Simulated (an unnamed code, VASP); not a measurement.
# What r²SCAN cost for TiBiO3

The system is a crystal of composition TiBiO3. A relaxation of cell and atoms at the r²SCAN level (5 atoms, 6×6×6 k mesh) finished in 38 s in the unnamed code, on 2 threads of an Intel Xeon 6975P-C (Granite Rapids), building on an earlier run.

Starting cell: 5 atoms, space group Pm-3m, edges of 4.005 Å, angles of 90°, 12.85 Å³ per atom. Relaxation of cell and atoms, computed with the unnamed code. Further output: DOS, Bader charges, populations and fields on a grid. Settings: plane waves to 500 eV with PAW; a 6×6×6 k mesh; spin-polarised; started from an earlier run. r²SCAN took 38 s on 2 threads of an Intel Xeon 6975P-C (Granite Rapids). Result: relaxed volume 12.21 Å³/atom, no gap.

Another cell: 5 atoms, space group Pm-3m, edges of 4.014 Å, angles of 90°, 12.94 Å³ per atom. Single point with populations, computed with VASP 6.6.1. Settings: plane waves to 600 eV with PAW (Bi_d, O, Ti_sv); a 6×6×6 k mesh; spin-polarised; symmetry off; PBE+U (U = 6.1 eV on Ti). Result: no gap, pressure −0.2 GPa, net moment 0.10 μB.

The r²SCAN run was launched with `dft run input.yaml --threads 2 --pin off --max-ram 4096MiB --backend cpu --events-out ev --progress --plain --runs-dir out`.

Each time is the wall time of a single run on a shared host, where other jobs can slow it. The times of the unnamed code are those of a development build of December 2026. Some runs may not have reached the lowest state. The results hold for the settings shown, and need not be converged.
